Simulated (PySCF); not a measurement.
# CH3F3Si at 2 levels of theory: results, times and hardware

The system is CH3F3Si in a periodic box. A run at the G₀W₀@PBE0 level (8 atoms, 1×1×1 k mesh) finished in 21 s in PySCF, on 2 threads of an Intel Xeon at 2.7 GHz, building on an earlier run.

Cell: 8 atoms, edges of 13.000, 12.000 and 13.000 Å, angles of 90°. Single points, computed with PySCF 2.14.0. Settings: Gaussian basis def2-svp (all-electron); a 1×1×1 k mesh; no spin polarisation; integrals read from an earlier run. Each one ran with 2 threads of an Intel Xeon at 2.7 GHz.

| Method | Gap (eV) | Correlation energy (eV/atom) | Wall time | Notes |
| --- | --- | --- | --- | --- |
| RPA@PBE | – | −3.981 | 29 s | 9 frozen bands; time includes a second solve with a finite-size correction |
| G₀W₀@PBE0 | 15.86 | – | 21 s | 9 frozen bands |

No ratio is drawn from the two times, because of a start from an earlier run. The 15.86 eV of G₀W₀@PBE0 is a quasiparticle gap; its starting point has 11.69 eV.

The G₀W₀@PBE0 run was launched with `OMP_NUM_THREADS=2 python -u run.py > log`.

Times are wall-clock times, each measured once on a host shared with other jobs, which makes it rough. Gaps lie between the cell's highest filled and lowest empty level on the k mesh. The results hold for the settings shown, and need not be converged.
